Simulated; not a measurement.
What r²SCAN and CCSD(T) cost for InSiH3OF2

InSiH3OF2 has 8 atoms, and is taken here as neutral and with spin multiplicity 1. A run at the CCSD(T)/def2-SVP level (101 basis functions) needed 12 s, on 2 threads of an Arm Neoverse V2. Every run below took under a minute.

Neighbour distances include: In–Si 3.02 Å, In–O 2.09 Å, Si–F 1.61 to 1.66 Å, Si–O 1.60 Å. Single points, run with an electronic-structure code. Settings: core potential. Hardware for each run: 2 threads of an Arm Neoverse V2.

Method   Basis                       Energy (hartree)  Correlation energy (hartree)  Wall time  Notes
MP2      def2-TZVPP (227 functions)  −755.11116        −1.14410                      6.0 s      12 frozen orbitals
CCSD(T)  def2-SVP (101 functions)    −754.27046        −0.78223                      12 s       12 frozen orbitals

No cost ratio is given, since the runs differ in settings.

Another geometry was used too. Neighbour distances include: In–Si 2.94 Å, In–O 2.08 Å, Si–F 1.59 to 1.67 Å, Si–O 1.57 Å. Single point, computed with an electronic-structure code. Settings: def2-SVP (101 functions); no search from other starts; core potential. r²SCAN-D4 took 1.9 s on 2 threads of an Arm Neoverse V2. Result: energy −756.11840 hartree, HOMO–LUMO gap 5.67 eV.

The CCSD(T)/def2-SVP run was launched with:
    dft run input.yaml --threads 2 --pin off --max-ram 5220MiB --events-out events.jsonl --progress --plain --runs-dir runs

Each time is the wall time of a single run on a host shared with other jobs, which makes it rough. The times of the program are those of a development build of December 2026. Unless noted, its times include a search for a lower state from other starts. Results belong to these settings; their convergence is not shown here.
